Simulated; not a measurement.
# AlBNH2 at 6 levels of theory: results, times and hardware

AlBNH2 has 5 atoms, and is taken here as neutral and with spin multiplicity 2. A run at the CCSD(T)/def2-TZVPP level (132 basis functions) needed 30 s, on 2 threads of an Arm Neoverse V1. Every run below took under a minute.

Neighbour distances: Al–N 1.82 Å, B–N 1.35 Å, B–H 1.21 Å. Single points, run with an electronic-structure code. Settings: def2-TZVPP (132 functions); unrestricted. Each run used 2 threads of an Arm Neoverse V1.

| Method | Energy (hartree) | Correlation energy (hartree) | Wall time | Notes |
| --- | --- | --- | --- | --- |
| PBE-D4 | −323.00091 | – | 2.8 s |  |
| r²SCAN-D4 | −323.16498 | – | 7.0 s |  |
| B3LYP-D4 | −323.28224 | – | 3.1 s |  |
| PBE0-D4 | −323.02636 | – | 3.5 s |  |
| ωB97M-V | −323.19594 | – | 9.5 s |  |
| CCSD(T) | −322.62440 | −0.37202 | 30 s | 7 frozen orbitals |

No ratio to PBE-D4 is drawn for the higher levels, because of different settings or searches for a lower state.

The CCSD(T) run was launched with `dft run in.yaml --threads 2 --pin off --events-out ev --progress --plain --max-ram 4352MiB`.

Each time is the wall time of a single run on a host shared with other jobs, which makes it rough. The times of the program are those of a development build of December 2026. Unless noted, its times include a search for a lower state from other starts. Results belong to these settings; their convergence is not shown here.
